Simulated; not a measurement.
# C3H9FGe: results and run times by method

C3H9FGe has 14 atoms, and is taken here with a charge of −1 and with spin multiplicity 2. A run at the r²SCAN50/aug-cc-pVDZ level (209 basis functions) needed 51 s, on 4 threads of an Arm Neoverse V2. Every run below took under a minute.

Neighbour distances: Ge–F 1.76 Å, Ge–C 1.94 Å, C–H 1.09 Å. Single points with forces, run with an electronic-structure code. Settings: unrestricted. Each run used 4 threads of an Arm Neoverse V2.
- LDA (x2c-TZVPPall, 298 functions): 5.0 s; energy −2313.52917 hartree
- r²SCAN50 (aug-cc-pVDZ, 209 functions): 51 s; energy −2296.42356 hartree

No cost ratio is given, since the runs differ in settings.

The r²SCAN50/aug-cc-pVDZ run was launched with `dft run in.yaml --threads 4 --pin off --events-out ev --progress --plain --max-ram 11315MiB`.

Times are wall-clock times, each measured once on a host shared with other jobs, which makes it rough. The times of the program are those of a development build of December 2026. Unless noted, its times include a search for a lower state from other starts. Results belong to these settings; their convergence is not shown here.
